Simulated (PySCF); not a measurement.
# C6H8N2OSi: results and run times by method

C6H8N2OSi (SMILES C#Cc1c(O[SiH3])cnn1C) has 18 atoms, and is taken here as neutral and with spin multiplicity 1. An NMR calculation at the PBE0/pcSseg-1 level (217 basis functions) took 64 s in PySCF, on 1 thread of an Intel Xeon at 2.7 GHz. Every run below took under five minutes.

Neighbour distances include: Si–O 1.68 Å, C–O 1.34 Å, N–N 1.32 Å, C–N 1.33 to 1.44 Å. NMR calculations, computed with PySCF 2.14.0 (with in-house routines). Settings: pcSseg-1 (217 functions); density fitting. Each one ran with 1 thread of an Intel Xeon at 2.7 GHz.
- PBE0 (continuum solvent, tetrahydrofuran): 64 s; mean C shielding 82.7 ppm, mean H shielding 26.44 ppm, HOMO–LUMO gap 5.79 eV
- mPW1PW91: 65 s; mean C shielding 82.1 ppm, mean H shielding 26.67 ppm, HOMO–LUMO gap 5.77 eV

No ratio is drawn from the two times, since the runs differ in settings.

Times are wall-clock times, each measured once on a shared host, where other jobs can slow it. Results belong to these settings; their convergence is not shown here.
